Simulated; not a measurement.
# What PBE and HSE06 cost for Si12O23

The system is a supercell of composition Si12O23 with a charge of +2 per cell. A run at the HSE06 level (35 atoms, 1×1×1 shifted k mesh) needed 13 s, on one NVIDIA H100 GPU and 2 threads of an AMD EPYC 7R13 (Zen 3), building on an earlier run. Every run below took under a minute.

Cell: 35 atoms, edges of 7.454, 7.454 and 10.042 Å, angles of 70.3°, 70.3° and 71.4°, 13.75 Å³ per atom. Single points with forces, run with an electronic-structure code. Settings: a 1×1×1 shifted k mesh; no spin polarisation. Hardware for each run: one NVIDIA H100 GPU and 2 threads of an AMD EPYC 7R13 (Zen 3).

| Method | Basis | Gap (eV) | Largest force (eV/Å) | Wall time | Notes |
| --- | --- | --- | --- | --- | --- |
| PBE | PAW (an earlier set), 550 eV | 4.47 | 0.012 | 6.7 s |  |
| r²SCAN | PAW (an earlier set), 500 eV | 5.16 | 0.477 | 9.4 s |  |
| HSE06 | PAW (an earlier set), 420 eV | 6.35 | 0.594 | 13 s | started from an earlier run; also populations and analysis of states |

No ratio to PBE is drawn for r²SCAN or HSE06, since the runs differ in settings.

Times are wall-clock times, each measured once on a host shared with other jobs, which makes it rough. Other jobs may have used the GPU too. The times of the program are those of a development build of December 2026. Gaps lie between the cell's highest filled and lowest empty level on the k mesh. The 1×1×1 mesh is coarse, and a denser one would cost more. The results hold for the settings shown, and need not be converged.
